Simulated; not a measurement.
# Timings for MgHf31O64: PBE, HSE06 and more

The system is a supercell of composition MgHf31O64 with a charge of −2 per cell. A run at the HSE06 level (96 atoms, 1×1×1 k mesh) finished in 23 s, on one NVIDIA H100 GPU and 4 threads of an AMD EPYC 7R13 (Zen 3), building on an earlier run.

Cell: 96 atoms, edges of 10.589, 11.438 and 10.203 Å, angles of 90°, 90° and 62.4°, 11.41 Å³ per atom. Single points with forces, computed with an electronic-structure code. Settings: a 1×1×1 k mesh; no spin polarisation. Each run used one NVIDIA H100 GPU and 4 threads of an AMD EPYC 7R13 (Zen 3).

| Method | Basis | Gap (eV) | Largest force (eV/Å) | Wall time | Notes |
| --- | --- | --- | --- | --- | --- |
| PBE | PAW (an earlier set), 420 eV | 4.42 | 0.011 | 2.2 s | started from an earlier run |
| r²SCAN | PAW (an earlier set), 500 eV | 4.92 | 0.174 | 3.2 s |  |
| HSE06 | PAW (an earlier set), 420 eV | 6.06 | 0.245 | 23 s | started from an earlier run; also populations and analysis of states |

No ratio to PBE is drawn for r²SCAN or HSE06, since the runs differ in settings. From PBE to HSE06 the gap goes from 4.42 to 6.06 eV.

Another structure of this composition, at the start: 96 atoms, edges of 10.192, 10.353 and 10.541 Å, angles of 90°, 99.6° and 90°, 11.42 Å³ per atom. Relaxation of the atoms, computed with an electronic-structure code. Further output: populations and analysis of states. Settings: plane waves to 420 eV with PAW; a 1×1×1 shifted k mesh; no spin polarisation; symmetry off. HSE06 took 89 s on one NVIDIA GB200 GPU and 8 threads of an Arm Neoverse V2. Result: gap 5.93 eV.

The HSE06 (relaxation) run was launched with `dft run in.yaml --threads 8 --pin off --max-ram 118750MiB --runs-dir r --events-out ev --progress --plain --backend cuda --devices 0, --max-vram 170GiB`.

Each time is the wall time of a single run on a host shared with other jobs, which makes it rough. Other jobs may have used the GPU too. The program was a development build of December 2026, and later builds may differ in speed. Gaps lie between the cell's highest filled and lowest empty level on the k mesh. The results hold for the settings shown, and need not be converged.
